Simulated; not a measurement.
# ZrPt: results and run times by method

The system is a crystal of composition ZrPt. A relaxation of cell and atoms at the r²SCAN level (2 atoms, 6×6×6 k mesh) needed 8.7 s, on 1 thread of a virtual AMD Turin (Zen 5). Every run below took under ten seconds.

Starting cell: 2 atoms, space group Fm-3m, edges of 3.793 Å, angles of 60°, 19.29 Å³ per atom. Relaxations of cell and atoms, computed with an electronic-structure code. Settings: a 6×6×6 k mesh; no spin polarisation.
- PBE (plane waves to 420 eV with PAW): 5.4 s on 1 thread of an Arm Neoverse V1; relaxed volume 20.87 Å³/atom, no gap
- r²SCAN (plane waves to 500 eV with PAW): 8.7 s on 1 thread of a virtual AMD Turin (Zen 5); relaxed volume 20.56 Å³/atom, no gap

No cost ratio is given, since the runs differ in hardware and settings.

The r²SCAN run was launched with `dft run input.yaml --threads 1 --pin off --max-ram 3072MiB --backend cpu --events-out ev --progress --plain --runs-dir out`.

Each time is the wall time of a single run on a shared host, where other jobs can slow it. The program was a development build of December 2026, and later builds may differ in speed. Results belong to these settings; their convergence is not shown here.
